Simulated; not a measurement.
# What HF and r²SCAN cost for C5H6ClFSi

C5H6ClFSi (SMILES FC1C=CC=C(Cl)[SiH2]1) has 14 atoms, and is taken here as neutral and with spin multiplicity 1. A run at the r²SCAN-D4/def2-SVP level (150 basis functions) took 2.2 s, on 4 threads of an Arm Neoverse V1. Every run below took under ten seconds.

Neighbour distances include: C–Cl 1.73 Å, Si–C 1.89 to 1.92 Å, C–F 1.39 Å, C–C 1.33 to 1.49 Å. Single points, computed with an electronic-structure code. Each one ran with 4 threads of an Arm Neoverse V1.

| Method | Basis | Energy (hartree) | Wall time | Notes |
| --- | --- | --- | --- | --- |
| r²SCAN-D4 | def2-SVP (150 functions) | −1042.96460 | 2.2 s | no search from other starts |
| HF | STO-3G (54 functions) | −1028.69946 | 0.24 s |  |

No cost ratio is given, since the runs differ in settings.

The r²SCAN-D4/def2-SVP run was launched with `dft run input.yaml --threads 4 --pin off --max-ram 7830MiB --events-out events.jsonl --progress --plain --runs-dir runs`.

Each time is the wall time of a single run on a host shared with other jobs, which makes it rough. The times of the program are those of a development build of December 2026. Unless noted, its times include a search for a lower state from other starts. The results hold for the settings shown, and need not be converged.
